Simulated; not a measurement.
# The cost of calculations on CH4BFN

CH4BFN has 8 atoms, and is taken here as neutral and with spin multiplicity 2. A run at the CCSD(T)/def2-SVP level (76 basis functions) finished in 18 s, on 1 thread of an Arm Neoverse V2. Every run below took under a minute.

Neighbour distances include: B–F 1.34 Å, B–N 1.41 Å, B–C 1.57 Å, N–H 1.02 Å. Single points, run with an electronic-structure code. Settings: def2-SVP (76 functions); unrestricted. Each one ran with 1 thread of an Arm Neoverse V2.

| Method | Energy (hartree) | Correlation energy (hartree) | Wall time | Notes |
| --- | --- | --- | --- | --- |
| PBE | −219.55713 | – | 2.1 s |  |
| r²SCAN | −219.70509 | – | 5.7 s |  |
| HF | −218.65681 | – | 1.1 s |  |
| B3LYP | −219.82544 | – | 2.9 s |  |
| PBE0-D4 | −219.58026 | – | 3.6 s |  |
| ωB97M-V | −219.73190 | – | 14 s |  |
| B2PLYP | −219.61139 | – | 4.5 s | 4 frozen orbitals |
| MP2 | −219.19597 | −0.53916 | 0.98 s | 4 frozen orbitals |
| CCSD(T) | −219.24827 | −0.59146 | 18 s | 4 frozen orbitals |

No ratio to PBE is drawn for the higher levels, because of different settings or searches for a lower state. MP2 gives 91 % of the correlation energy of CCSD(T).

The CCSD(T) run was launched with `dft run input.yaml --threads 1 --pin off --max-ram 3480MiB --events-out events.jsonl --progress --plain --runs-dir runs`.

Each time is the wall time of a single run on a host shared with other jobs, which makes it rough. The program was a development build of December 2026, and later builds may differ in speed. Unless noted, its times include a search for a lower state from other starts. Results belong to these settings; their convergence is not shown here.
